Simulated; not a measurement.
# Cs2BaCl4: results and run times by method

The system is a crystal of composition Cs2BaCl4. A run at the r²SCAN level (14 atoms, 4×4×4 k mesh) needed 81 s, on 1 thread of an Intel Xeon Platinum 8488C (Sapphire Rapids). Every run below took under five minutes.

Cell: 14 atoms, space group I-42d, edges of 8.687 Å, angles of 110.5°, 110.5° and 107.3°, 36.01 Å³ per atom. Single points with forces, stress, populations and field gradients, computed with an electronic-structure code. Settings: a 4×4×4 k mesh; no spin polarisation. Hardware for each run: 1 thread of an Intel Xeon Platinum 8488C (Sapphire Rapids).

| Method | Basis | Gap (eV) | Pressure (GPa) | Largest force (eV/Å) | Wall time |
| --- | --- | --- | --- | --- | --- |
| PBE | PAW, 420 eV | 4.94 | −0.1 | 0.030 | 41 s |
| r²SCAN | PAW, 500 eV | 5.60 | −0.7 | 0.022 | 81 s |

No ratio is drawn from the two times, since the runs differ in settings.

The r²SCAN run was launched with `dft run input.yaml --threads 1 --pin off --max-ram 3072MiB --backend cpu --events-out ev --progress --plain --runs-dir out`.

Each time is the wall time of a single run on a shared host, where other jobs can slow it. The program was a development build of December 2026, and later builds may differ in speed. Gaps are read on the k mesh, which can miss the band edges. The results hold for the settings shown, and need not be converged.
